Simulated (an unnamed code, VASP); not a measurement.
# What r²SCAN cost for TiB3

The system is a crystal of composition TiB3. A relaxation of cell and atoms at the r²SCAN level (4 atoms, 14×14×14 k mesh) needed 17 s in the unnamed code, on 1 thread of an Intel Xeon Platinum 8375C (Ice Lake).

Starting cell: 4 atoms, space group Pm-3m, edges of 3.177 Å, angles of 90°, 8.02 Å³ per atom. Relaxation of cell and atoms, run with the unnamed code. Settings: plane waves to 500 eV with PAW; a 14×14×14 k mesh; no spin polarisation. r²SCAN took 17 s on 1 thread of an Intel Xeon Platinum 8375C (Ice Lake). Result: relaxed volume 8.01 Å³/atom, no gap.

Starting cell: 4 atoms, space group I-4m2, edges of 4.212 Å, angles of 137.4°, 137.4° and 61.8°, 8.45 Å³ per atom. Relaxation of cell and atoms, computed with VASP 6.6.1. Settings: plane waves to 500 eV with PAW (B, Ti_sv); a 22×22×22 k mesh; no spin polarisation; PBE. Result: relaxed volume 8.45 Å³/atom, no gap.

The r²SCAN run was launched with `dft run input.yaml --threads 1 --pin off --max-ram 2560MiB --backend cpu --events-out ev --progress --plain --runs-dir out`.

Times are wall-clock times, each measured once on a host shared with other jobs, which makes it rough. The unnamed code was a development build of December 2026, and later builds may differ in speed. The results hold for the settings shown, and need not be converged.
